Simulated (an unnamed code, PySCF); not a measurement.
# How long does PBE0 take for C2H5NS?

C2H5NS (SMILES CNC=S) has 9 atoms, and is taken here as neutral and with spin multiplicity 1. An NMR calculation at the PBE0/pcSseg-2 level (221 basis functions) finished in 13 s in PySCF, on 1 thread of an Intel Xeon 6975P-C (Granite Rapids).

Neighbour distances: C–S 1.64 Å, C–N 1.34 to 1.44 Å, N–H 1.01 Å, C–H 1.10 Å. NMR calculation, run with PySCF 2.14.0 (with in-house routines). Settings: pcSseg-2 (221 functions); density fitting. PBE0 took 13 s on 1 thread of an Intel Xeon 6975P-C (Granite Rapids). Result: mean C shielding 69.9 ppm, mean H shielding 26.13 ppm, HOMO–LUMO gap 5.26 eV.

Neighbour distances at the start: C–S 1.63 Å, C–N 1.33 to 1.44 Å, N–H 1.01 Å, C–H 1.09 Å. Geometry optimisation, computed with the unnamed code. Settings: 6-31G* (74 functions); no search from other starts; PBE. Result: energy −531.79604 hartree, dipole 5.08 D.

Times are wall-clock times, each measured once on a host shared with other jobs, which makes it rough. Results belong to these settings; their convergence is not shown here.
